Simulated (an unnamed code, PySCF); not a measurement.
# What r²SCAN cost for C6H11F

C6H11F (SMILES FCCC1CCC1) has 18 atoms, and is taken here as neutral and with spin multiplicity 1.

Neighbour distances: C–F 1.38 Å, C–C 1.52 to 1.54 Å, C–H 1.09 to 1.10 Å. Single points, computed with the unnamed code. Each one ran with 4 threads of an Arm Neoverse V1.

| Method | Basis | Energy (hartree) | Wall time | Notes |
| --- | --- | --- | --- | --- |
| r²SCAN-D4 | def2-SVP (153 functions) | −334.63076 | 2.0 s | no search from other starts |
| HF | STO-3G (46 functions) | −328.88069 | 0.27 s |  |

No ratio is drawn from the two times, since the runs differ in settings.

Neighbour distances: C–F 1.38 Å, C–C 1.52 to 1.54 Å, C–H 1.09 to 1.10 Å. TDDFT calculation with polarisability and fields on a grid, run with PySCF 2.14.0 (with in-house routines). Settings: def2-SVPD (231 functions); density fitting; PBE0 (6 singlets and 2 triplets). Result: lowest singlet excitation 7.98 eV, HOMO–LUMO gap 9.12 eV.

The r²SCAN-D4/def2-SVP run was launched with `dft run input.yaml --threads 4 --pin off --max-ram 7830MiB --events-out events.jsonl --progress --plain --runs-dir runs`.

Times are wall-clock times, each measured once on a host shared with other jobs, which makes it rough. The times of the unnamed code are those of a development build of December 2026. Unless noted, its times include a search for a lower state from other starts. The results hold for the settings shown, and need not be converged.
